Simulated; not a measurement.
# How long does r²SCAN take for AlSiH3Cl?

AlSiH3Cl has 6 atoms, and is taken here as neutral and with spin multiplicity 2. A run at the r²SCAN-D4/def2-SVP level (69 basis functions) finished in 4.5 s, on 1 thread of an AMD EPYC 7R43 (Zen 3). Every run below took under ten seconds.

Neighbour distances: Al–Cl 2.05 Å, Al–Si 2.49 Å, Al–H 1.55 to 1.72 Å. Single points, computed with an electronic-structure code. Settings: unrestricted. Hardware for each run: 1 thread of an AMD EPYC 7R43 (Zen 3).
- r²SCAN-D4 (def2-SVP, 69 functions; no search from other starts): 4.5 s; energy −993.50126 hartree
- HF (STO-3G, 30 functions): 0.30 s; energy −980.89896 hartree

No ratio is drawn from the two times, since the runs differ in settings.

The r²SCAN-D4/def2-SVP run was launched with `dft run input.yaml --threads 1 --pin off --max-ram 2610MiB --events-out events.jsonl --progress --plain --runs-dir runs`.

Times are wall-clock times, each measured once on a host shared with other jobs, which makes it rough. The times of the program are those of a development build of December 2026. Unless noted, its times include a search for a lower state from other starts. The results hold for the settings shown, and need not be converged.
